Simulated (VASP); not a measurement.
The cost of calculations on HoN

The system is a crystal of composition HoN. A run at the r²SCAN+U level (2 atoms, 9×9×9 k mesh) finished in 42 min in VASP, with 1 MPI rank on an Intel Xeon Platinum 8375C (Ice Lake).

Cell: 2 atoms, space group R-3m, edges of 4.268 Å, angles of 34.3°, 11.00 Å³ per atom. Single points with forces, stress and populations, computed with VASP 6.6.1. Settings: a 9×9×9 k mesh; spin-polarised. Each one ran with 1 MPI rank on an Intel Xeon Platinum 8375C (Ice Lake).

Method    Basis                Gap (eV)  Pressure (GPa)  Net moment (μB)  Wall time  Notes
PBEsol+U  PAW (Ho, N), 520 eV  none      43.7            4.07             10 min     U = 4 eV on Ho
r²SCAN+U  PAW (Ho, N), 800 eV  none      55.0            4.32             42 min     U = 4 eV on Ho

No cost ratio is given, since the runs differ in settings. The time of r²SCAN+U includes a first step with PBE, which took 11 min.

Each step of the r²SCAN+U run was launched with:
    mpirun -np 1 vasp_std > vasp.out

Times are wall-clock times, each measured once on a host shared with other jobs, which makes it rough. Some runs may not have reached the lowest state. Results belong to these settings; their convergence is not shown here.
